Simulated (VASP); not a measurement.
# How long does r²SCAN take for SiO2?

The system is a crystal of composition SiO2. A relaxation of cell and atoms at the r²SCAN level (18 atoms, 4×4×4 k mesh) took 46 min in VASP, with 1 MPI rank on an AMD EPYC (Zen 5).

Starting cell: 18 atoms, space group Im-3m, edges of 7.742 Å, angles of 109.5°, 19.84 Å³ per atom. Relaxations of cell and atoms, computed with VASP 6.6.1. Settings: plane waves to 600 eV with PAW (O, Si); a 4×4×4 k mesh; no spin polarisation.

| Method | Relaxed volume (Å³/atom) | Gap (eV) | Wall time | Hardware |
| --- | --- | --- | --- | --- |
| LDA | 19.68 | 5.51 | 11 min | 1 MPI rank, Intel Xeon 6975P-C (Granite Rapids) |
| r²SCAN | 19.83 | 6.24 | 46 min | 1 MPI rank, AMD EPYC (Zen 5) |

No ratio is drawn from the two times, since the runs differ in hardware and settings. The cell relaxes to 19.83 Å³ per atom with r²SCAN, against 19.68 with LDA. The time of r²SCAN includes a first step with PBE, which took 5.0 min. A busy host probably lengthened the run of LDA.

Each step of the r²SCAN run was launched with `mpirun -np 1 vasp_std > vasp.out`.

Times are wall-clock times, each measured once on a shared host, where other jobs can slow it. Gaps are read on the k mesh, which can miss the band edges. The results hold for the settings shown, and need not be converged.
